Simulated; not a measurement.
# What PBE and CCSD(T) cost for AlSiH2F2

AlSiH2F2 (SMILES [F][Al]([F])[SiH2-]) has 6 atoms, and is taken here with a charge of −1 and with spin multiplicity 1. A run at the CCSD(T)/def2-TZVPPD level (210 basis functions) finished in 81 s, on 2 threads of an Arm Neoverse V1.

Neighbour distances: Al–Si 2.40 Å, Al–F 1.69 Å, Si–H 1.53 Å. Single points, computed with an electronic-structure code. Settings: def2-TZVPPD (210 functions). Hardware for each run: 2 threads of an Arm Neoverse V1.

| Method | Energy (hartree) | Correlation energy (hartree) | HOMO–LUMO gap (eV) | Wall time | Notes |
| --- | --- | --- | --- | --- | --- |
| PBE-D4 | −732.64374 | – | – | 2.4 s |  |
| r²SCAN-D4 | −732.97882 | – | – | 5.0 s |  |
| B3LYP-D4 | −733.16912 | – | – | 3.9 s |  |
| PBE0-D4 | −732.68782 | – | 4.28 | 3.7 s |  |
| ωB97M-V | −733.02538 | – | – | 13 s |  |
| CCSD(T) | −731.93646 | −0.77254 | – | 81 s | 12 frozen orbitals |

With matching settings and hardware, r²SCAN-D4 took about 2.1 times as long as PBE-D4, ωB97M-V about 5.5 times and CCSD(T) about 34 times.

The CCSD(T) run was launched with `dft run in.yaml --threads 2 --pin off --events-out ev --progress --plain --max-ram 4352MiB`.

Each time is the wall time of a single run on a shared host, where other jobs can slow it. The program was a development build of December 2026, and later builds may differ in speed. Unless noted, its times include a search for a lower state from other starts. Results belong to these settings; their convergence is not shown here.
